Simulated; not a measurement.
# The cost of calculations on CH6BFOSi

CH6BFOSi (SMILES CBO[SiH2]F) has 11 atoms, and is taken here as neutral and with spin multiplicity 1. A run at the CCSD(T)/def2-TZVPP level (250 basis functions) needed 2.5 min, on 4 threads of an Arm Neoverse V1. Every run below took under five minutes.

Neighbour distances include: Si–F 1.59 Å, Si–O 1.64 Å, B–O 1.36 Å, B–C 1.56 Å. Single points, run with an electronic-structure code. Hardware for each run: 4 threads of an Arm Neoverse V1.

| Method | Basis | Energy (hartree) | Correlation energy (hartree) | HOMO–LUMO gap (eV) | Dipole (D) | Wall time | Notes |
| --- | --- | --- | --- | --- | --- | --- | --- |
| PBE-D4 | def2-TZVPP (250 functions) | −530.96577 | – | 5.75 | 1.16 | 2.3 s | also forces |
| r²SCAN-D4 | def2-TZVPP (250 functions) | −531.25097 | – | 6.48 | 1.22 | 4.5 s | also forces |
| B3LYP-D4 | def2-TZVPP (250 functions) | −531.44294 | – | 7.82 | 1.28 | 4.0 s | also forces |
| PBE0-D4 | def2-TZVPP (250 functions) | −531.01309 | – | 8.25 | – | 2.6 s |  |
| ωB97X-V | def2-TZVPP (250 functions) | −531.27578 | – | 12.94 | – | 7.0 s |  |
| B2PLYP | def2-TZVPP (250 functions) | −531.11496 | – | – | – | 4.8 s | 9 frozen orbitals |
| MP2 | def2-QZVPP (478 functions) | −530.54198 | −0.94923 | – | – | 19 s | 9 frozen orbitals |
| CCSD(T) | def2-TZVPP (250 functions) | −530.51853 | −0.94743 | – | – | 2.5 min | 9 frozen orbitals |

At the same numerical settings on the same kind of machine, r²SCAN-D4/def2-TZVPP took about 1.9 times as long as PBE-D4/def2-TZVPP, and B3LYP-D4/def2-TZVPP about 1.7 times. No ratio to PBE-D4/def2-TZVPP is drawn for the other higher levels, since the runs differ in settings.

Neighbour distances at the start include: Si–F 1.63 Å, Si–O 1.68 Å, B–O 1.37 Å, B–C 1.57 Å. Geometry optimisations, run with an electronic-structure code.

| Method | Basis | Energy (hartree) | Dipole (D) | Wall time | Hardware |
| --- | --- | --- | --- | --- | --- |
| r²SCAN-D4 | def2-SVP (104 functions) | −530.84452 | 1.28 | 49 s | 1 thread, Arm Neoverse V2 |
| PBE0-D4 | def2-TZVP (197 functions) | −531.01151 | 1.28 | 43 s | 4 threads, Arm Neoverse V1 |

No cost ratio is given, since the runs differ in hardware and settings.

The CCSD(T)/def2-TZVPP run was launched with `dft run in.yaml --threads 4 --pin off --events-out ev --progress --plain --max-ram 10444MiB`.

Times are wall-clock times, each measured once on a host shared with other jobs, which makes it rough. The times of the program are those of a development build of December 2026. Unless noted, its times include a search for a lower state from other starts. Results belong to these settings; their convergence is not shown here.
